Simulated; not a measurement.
# The cost of calculations on BSiF2

BSiF2 has 4 atoms, and is taken here with a charge of −1 and with spin multiplicity 1. A run at the r²SCAN-D4/def2-SVPD level (90 basis functions) took 0.78 s, on 2 threads of an Intel Xeon 6975P-C (Granite Rapids).

Neighbour distances: B–F 1.45 Å. No bond of normal length joins BF2 and Si, which come within 2.72 Å. Single points, run with an electronic-structure code. Each one ran with 2 threads of an Intel Xeon 6975P-C (Granite Rapids).
- r²SCAN-D4 (def2-SVPD, 90 functions; no search from other starts): 0.78 s; energy −513.56393 hartree
- HF (STO-3G, 24 functions): 0.10 s; energy −505.64121 hartree

No ratio is drawn from the two times, since the runs differ in settings.

The r²SCAN-D4/def2-SVPD run was launched with `dft run input.yaml --threads 2 --pin off --max-ram 4350MiB --events-out events.jsonl --progress --plain --runs-dir runs`.

Times are wall-clock times, each measured once on a host shared with other jobs, which makes it rough. The program was a development build of December 2026, and later builds may differ in speed. Unless noted, its times include a search for a lower state from other starts. Results belong to these settings; their convergence is not shown here.
